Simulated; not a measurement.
# How long does CCSD(T) take for C2H5BSi?

C2H5BSi has 9 atoms, and is taken here as neutral and with spin multiplicity 1. A run at the CCSD(T)/def2-TZVPP level (205 basis functions) needed 43 s, on 2 threads of an Arm Neoverse V2. Every run below took under a minute.

Neighbour distances include: Si–C 2.04 Å, B–Si 1.89 Å, C–C 1.50 Å, B–C 1.46 Å. Single points, run with an electronic-structure code. Settings: def2-TZVPP (205 functions). Hardware for each run: 2 threads of an Arm Neoverse V2.

| Method | Energy (hartree) | Correlation energy (hartree) | HOMO–LUMO gap (eV) | Wall time | Notes |
| --- | --- | --- | --- | --- | --- |
| PBE-D4 | −393.22261 | – | – | 1.9 s |  |
| r²SCAN-D4 | −393.41933 | – | – | 4.2 s |  |
| B3LYP-D4 | −393.55256 | – | – | 2.7 s |  |
| PBE0-D4 | −393.26275 | – | 4.34 | 2.7 s |  |
| ωB97M-V | −393.43817 | – | – | 8.5 s |  |
| CCSD(T) | −392.81717 | −0.61904 | – | 43 s | 8 frozen orbitals |

On like hardware and at like settings, r²SCAN-D4 took about 2.2 times as long as PBE-D4, ωB97M-V about 4.5 times and CCSD(T) about 22 times.

The CCSD(T) run was launched with `dft run in.yaml --threads 2 --pin off --events-out ev --progress --plain --max-ram 4352MiB`.

Each time is the wall time of a single run on a host shared with other jobs, which makes it rough. The times of the program are those of a development build of December 2026. Unless noted, its times include a search for a lower state from other starts. Results belong to these settings; their convergence is not shown here.
